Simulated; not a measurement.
# What SVWN5 and ωB97X cost for C2H5ClGe

C2H5ClGe has 9 atoms, and is taken here with a charge of +1 and with spin multiplicity 2. A run at the ωB97X/def2-mTZVPP level (126 basis functions) finished in 9.5 s, on 4 threads of an Intel Xeon at 2.6 GHz. Every run below took under ten seconds.

Neighbour distances include: Ge–C 1.95 Å, C–Cl 1.74 Å, C–C 1.32 Å, Ge–H 1.53 to 1.54 Å. Single points, computed with an electronic-structure code. Settings: unrestricted. Each run used 4 threads of an Intel Xeon at 2.6 GHz.

| Method | Basis | Energy (hartree) | Wall time | Notes |
| --- | --- | --- | --- | --- |
| SVWN5 | pcseg-2 (207 functions) | −2610.76460 | 3.2 s |  |
| ωB97X | def2-mTZVPP (126 functions) | −2616.07883 | 9.5 s | also forces |

No cost ratio is given, since the runs differ in settings.

The ωB97X/def2-mTZVPP run was launched with `dft run in.yaml --threads 4 --pin off --events-out ev --progress --plain --max-ram 10444MiB`.

Times are wall-clock times, each measured once on a shared host, where other jobs can slow it. The program was a development build of December 2026, and later builds may differ in speed. Unless noted, its times include a search for a lower state from other starts. Results belong to these settings; their convergence is not shown here.
